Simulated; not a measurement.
# Timings for La3NTe3: PBE and r²SCAN

The system is a crystal of composition La3NTe3. A run at the r²SCAN level (7 atoms, 8×8×4 k mesh) needed 2.8 min, on 1 thread of an Arm Neoverse N1. Every run below took under five minutes.

Starting cell: 7 atoms, space group P4/mmm, edges of 5.507, 5.507 and 7.724 Å, angles of 90°, 33.46 Å³ per atom. Relaxation of cell and atoms, computed with an electronic-structure code. Settings: plane waves to 420 eV with PAW; a 2×2×2 k mesh; no spin polarisation. PBE took 3.2 min on 1 thread of an Arm Neoverse N1. Result: relaxed volume 31.61 Å³/atom, no gap.

Another cell: 7 atoms, space group P4/mmm, edges of 4.461, 4.461 and 11.304 Å, angles of 90°, 32.14 Å³ per atom. Single point with forces and stress, computed with an electronic-structure code. Settings: plane waves to 500 eV with PAW; an 8×8×4 k mesh; no spin polarisation. r²SCAN took 2.8 min on 1 thread of an Arm Neoverse N1. Result: no gap, pressure 0.1 GPa, largest force 0.176 eV/Å.

The r²SCAN run was launched with `dft run input.yaml --threads 1 --pin off --max-ram 2560MiB --backend cpu --events-out ev --progress --plain --runs-dir out`.

Times are wall-clock times, each measured once on a host shared with other jobs, which makes it rough. The program was a development build of December 2026, and later builds may differ in speed. The 2×2×2 mesh is coarse, and a denser one would cost more. The results hold for the settings shown, and need not be converged.
